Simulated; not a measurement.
# Timings for LiCrS2: PBE and r²SCAN

The system is a crystal of composition LiCrS2. A run at the r²SCAN level (8 atoms, 6×6×3 k mesh) finished in 5.5 min, on 1 thread of an Arm Neoverse V1, building on an earlier run. Every run below took under ten minutes.

Cell: 4 atoms, space group R-3m, edges of 6.775 Å, angles of 30.4°, 17.68 Å³ per atom. Single point with forces, stress and populations, run with an electronic-structure code. Settings: plane waves to 420 eV with PAW; a 6×6×6 k mesh; spin-polarised. PBE+U (U = 1 eV on Cr) took 9.1 s on 2 threads of an Arm Neoverse N1. Result: gap 1.54 eV, pressure −2.1 GPa, largest force 0.598 eV/Å, net moment 3.00 μB.

The forces show that the atoms are well away from equilibrium.

Another cell: 8 atoms, space group R-3m, edges of 3.406, 3.406 and 13.127 Å, angles of 75°, 105° and 120°, 15.73 Å³ per atom. Single point with forces, stress, bands on a path, DOS, Bader charges, populations and fields on a grid, run with an electronic-structure code. Settings: plane waves to 500 eV with PAW; a 6×6×3 k mesh; spin-polarised; symmetry off; started from an earlier run. r²SCAN took 5.5 min on 1 thread of an Arm Neoverse V1. Result: gap 1.71 eV, pressure 4.6 GPa, largest force 0.737 eV/Å.

The forces show that the atoms are well away from equilibrium.

The r²SCAN run was launched with `dft run input.yaml --threads 1 --pin off --max-ram 2560MiB --backend cpu --events-out ev --progress --plain --runs-dir out`.

Times are wall-clock times, each measured once on a host shared with other jobs, which makes it rough. The program was a development build of December 2026, and later builds may differ in speed. Gaps are read on the k mesh, which can miss the band edges. Results belong to these settings; their convergence is not shown here.
